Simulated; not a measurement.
# ZrMo2C3 at 2 levels of theory: results, times and hardware

The system is a crystal of composition ZrMo2C3. A run at the r²SCAN level (6 atoms, 12×12×12 k mesh) finished in 35 s, on 1 thread of an Intel Xeon Gold 6455B (Sapphire Rapids). Every run below took under five minutes.

Cell: 6 atoms, space group R3m, edges of 8.309 Å, angles of 21.4°, 11.18 Å³ per atom. Single points with forces and stress, computed with an electronic-structure code. Settings: a 12×12×12 k mesh; no spin polarisation. Hardware for each run: 1 thread of an Intel Xeon Gold 6455B (Sapphire Rapids).
- PBE (plane waves to 420 eV with PAW; also bands on a path, DOS, Bader charges and populations): 91 s; no gap, pressure 0.0 GPa, largest force 0.001 eV/Å
- r²SCAN (plane waves to 500 eV with PAW): 35 s; no gap, pressure −1.1 GPa, largest force 0.132 eV/Å

No cost ratio is given, since the runs differ in settings.

The r²SCAN run was launched with `dft run input.yaml --threads 1 --pin off --max-ram 2560MiB --backend cpu --events-out ev --progress --plain --runs-dir out`.

Each time is the wall time of a single run on a shared host, where other jobs can slow it. The times of the program are those of a development build of December 2026. Results belong to these settings; their convergence is not shown here.
